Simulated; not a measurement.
The cost of calculations on Si2SbHBrF

Si2SbHBrF has 6 atoms, and is taken here as neutral and with spin multiplicity 1. A run at the r²SCAN-D4/def2-SVP level (113 basis functions) took 1.4 s, on 2 threads of an Intel Xeon 6975P-C (Granite Rapids). Every run below took under ten seconds.

Neighbour distances include: Si–Sb 2.60 to 2.78 Å, Sb–F 2.11 Å, Si–Br 2.36 Å, Si–Si 2.32 Å. Single points, computed with an electronic-structure code. Each run used 2 threads of an Intel Xeon 6975P-C (Granite Rapids).

Method     Basis                     Energy (hartree)  HOMO–LUMO gap (eV)  Wall time  Notes
r²SCAN-D4  def2-SVP (113 functions)  −3493.26181       1.17                1.4 s      no search from other starts; core potential
HF         STO-3G (69 functions)     −9465.79631       –                   0.82 s

No ratio is drawn from the two times, since the runs differ in settings.

The r²SCAN-D4/def2-SVP run was launched with:
    dft run input.yaml --threads 2 --pin off --max-ram 4350MiB --events-out events.jsonl --progress --plain --runs-dir runs

Each time is the wall time of a single run on a shared host, where other jobs can slow it. The program was a development build of December 2026, and later builds may differ in speed. Unless noted, its times include a search for a lower state from other starts. The results hold for the settings shown, and need not be converged.
